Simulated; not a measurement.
# The cost of calculations on C5H10O

C5H10O (SMILES CC1(C)COC1) has 16 atoms, and is taken here as neutral and with spin multiplicity 3, which need not be its ground state. A run at the B3LYP/6-31G* level (110 basis functions) finished in 22 s, on 1 thread of an Intel Xeon 6975P-C (Granite Rapids). Every run below took under a minute.

Neighbour distances: C–O 1.43 Å, C–C 1.51 to 1.54 Å, C–H 1.09 to 1.10 Å. Single points, run with an electronic-structure code. Settings: unrestricted. Hardware for each run: 1 thread of an Intel Xeon 6975P-C (Granite Rapids).

| Method | Basis | Energy (hartree) | Wall time |
| --- | --- | --- | --- |
| HF | 3-21G (74 functions) | −268.20886 | 3.0 s |
| B3LYP | 6-31G* (110 functions) | −271.47588 | 22 s |

No cost ratio is given, since the runs differ in settings.

The B3LYP/6-31G* run was launched with `dft run run.yaml --threads 1 --pin off --max-ram 3480MiB --events-out events.jsonl --progress --plain --runs-dir runs`.

Times are wall-clock times, each measured once on a host shared with other jobs, which makes it rough. The times of the program are those of a development build of December 2026. Unless noted, its times include a search for a lower state from other starts. The results hold for the settings shown, and need not be converged.
